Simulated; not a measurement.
# The cost of calculations on C2H4AlB

C2H4AlB (SMILES [BH]1C=[CH][AlH]1) has 8 atoms, and is taken here as neutral and with spin multiplicity 1. A geometry optimisation at the B3LYP-D4/def2-SVP level (80 basis functions) needed 44 s, on 1 thread of an Arm Neoverse V1.

Neighbour distances at the start include: Al–C 1.83 Å, Al–B 1.86 Å, C–C 1.35 Å, B–C 1.56 Å. Geometry optimisations, computed with an electronic-structure code. Settings: def2-SVP (80 functions).

| Method | Energy (hartree) | Dipole (D) | Wall time | Hardware | Notes |
| --- | --- | --- | --- | --- | --- |
| PBE-D4 | −345.37548 | 0.96 | 12 s | 2 threads, Intel Xeon Platinum 8581C (Emerald Rapids) |  |
| B3LYP-D4 | −345.69551 | 0.89 | 44 s | 1 thread, Arm Neoverse V1 | no search from other starts |

No cost ratio is given, since the runs differ in hardware and settings.

The B3LYP-D4 run was launched with `dft run input.yaml --threads 1 --pin off --max-ram 2048MiB --backend cpu --events-out ev --progress --plain --runs-dir out`.

Each time is the wall time of a single run on a host shared with other jobs, which makes it rough. The times of the program are those of a development build of December 2026. Unless noted, its times include a search for a lower state from other starts. The results hold for the settings shown, and need not be converged.
